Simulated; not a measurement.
# Timings for CH5BCl2O: LDA, CCSD(T) and more

CH5BCl2O (SMILES C[B-]([OH2+])(Cl)Cl) has 10 atoms, and is taken here as neutral and with spin multiplicity 1. A run at the CCSD(T)/cc-pV(Q+d)Z level (443 basis functions) needed 25 s, on one NVIDIA H100 GPU and 2 threads of an AMD EPYC 7R13 (Zen 3). Every run below took under a minute.

Neighbour distances include: B–Cl 1.84 Å, B–O 1.68 Å, B–C 1.57 Å, O–H 0.97 Å. Single points, computed with an electronic-structure code.

| Method | Basis | Energy (hartree) | Correlation energy (hartree) | HOMO–LUMO gap (eV) | Dipole (D) | Wall time | Hardware | Notes |
| --- | --- | --- | --- | --- | --- | --- | --- | --- |
| LDA | def2-TZVPP (247 functions) | −1057.60173 | – | 5.77 | – | 2.9 s | 2 threads, AMD EPYC 7R13 (Zen 3) |  |
| BLYP-D4 | def2-TZVPP (247 functions) | −1061.73271 | – | 5.60 | – | 4.4 s | 2 threads, AMD EPYC 7R13 (Zen 3) |  |
| B97M-V | def2-TZVPP (247 functions) | −1061.53386 | – | 6.50 | – | 19 s | 2 threads, AMD EPYC 7R13 (Zen 3) |  |
| r²SCAN-D4 | def2-TZVPP (247 functions) | −1061.64490 | – | 6.76 | 3.90 | 10 s | 2 threads, AMD EPYC 7R13 (Zen 3) | also forces |
| BHLYP-D4 | def2-TZVPP (247 functions) | −1061.71202 | – | 10.01 | – | 9.0 s | 2 threads, AMD EPYC 7R13 (Zen 3) |  |
| HSE06-D4 | def2-TZVPP (247 functions) | −1061.29736 | – | 7.31 | – | 9.5 s | 2 threads, AMD EPYC 7R13 (Zen 3) |  |
| PBE0-D4 | def2-TZVPP (247 functions) | −1061.32117 | – | 8.09 | – | 8.0 s | 2 threads, AMD EPYC 7R13 (Zen 3) |  |
| PBE-QIDH | def2-TZVPP (247 functions) | −1061.13311 | – | – | – | 14 s | 2 threads, AMD EPYC 7R13 (Zen 3) | 13 frozen orbitals |
| MP2 | aug-cc-pVDZ (168 functions) | −1060.21650 | −0.75837 | – | – | 2.2 s | 2 threads, AMD EPYC 7R13 (Zen 3) | 13 frozen orbitals; density fitting |
| RPA@PBE | def2-TZVPP (247 functions) | −1060.95577 | −1.50265 | – | – | 7.5 s | 2 threads, AMD EPYC 7R13 (Zen 3) | 13 frozen orbitals |
| CCSD(T) | cc-pV(D+d)Z (113 functions) | −1060.23488 | −0.78869 | – | – | 12 s | 2 threads, AMD EPYC 7R13 (Zen 3) | 13 frozen orbitals |
| CCSD(T) | cc-pV(Q+d)Z (443 functions) | −1060.62810 | −1.09266 | – | – | 25 s | 1 × NVIDIA H100 + 2 threads, AMD EPYC 7R13 (Zen 3) | 13 frozen orbitals |

No ratio to LDA/def2-TZVPP is drawn for the higher levels, because of different hardware or settings or possibly different loads on the hosts. A busy host probably lengthened the runs of BHLYP-D4/def2-TZVPP and HSE06-D4/def2-TZVPP.

The CCSD(T)/cc-pV(Q+d)Z run was launched with `dft run in.yaml --threads 2 --pin off --events-out ev --progress --plain --max-ram 22528MiB --backend cuda --devices 0, --max-vram 18GiB`.

Each time is the wall time of a single run on a shared host, where other jobs can slow it. Other jobs may have used the GPU too. The times of the program are those of a development build of December 2026. Unless noted, its times include a search for a lower state from other starts. Results belong to these settings; their convergence is not shown here.
